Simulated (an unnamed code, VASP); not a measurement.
# The cost of calculations on HfSi

The system is a crystal of composition HfSi. A run at the PBE0 level (2 atoms, 6×6×6 k mesh) needed 24 min in VASP, with 1 MPI rank on an Intel Xeon.

Starting cell: 2 atoms, space group F-43m, edges of 3.703 Å, angles of 60°, 17.95 Å³ per atom. Relaxations of cell and atoms, computed with the unnamed code. Settings: a 6×6×6 k mesh; no spin polarisation.
- PBE (plane waves to 420 eV with PAW): relaxed volume 27.65 Å³/atom, gap 0.09 eV
- r²SCAN (plane waves to 500 eV with PAW): relaxed volume 27.64 Å³/atom, gap 0.32 eV

Another cell: 2 atoms, space group F-43m, edges of 4.116 Å, angles of 60°, 24.65 Å³ per atom. Single points, computed with VASP 6.6.1. Settings: a 6×6×6 k mesh; no spin polarisation.
- LDA (plane waves to 520 eV with PAW (Hf_pv, Si)): 12 s with 1 MPI rank on an Intel Xeon Platinum 8259CL (Cascade Lake); no gap, pressure 4.2 GPa
- PBE0 (plane waves to 400 eV with PAW (Hf_pv, Si)): 24 min with 1 MPI rank on an Intel Xeon; gap 0.81 eV, pressure 9.5 GPa

No ratio is drawn from the two times, since the runs differ in hardware and settings. The time of PBE0 includes a first step with PBE, which took 6.9 s.

Each step of the PBE0 run was launched with `mpirun -np 1 vasp_std > vasp.out`.

Times are wall-clock times, each measured once on a shared host, where other jobs can slow it. Gaps are read on the k mesh, which can miss the band edges. Results belong to these settings; their convergence is not shown here.
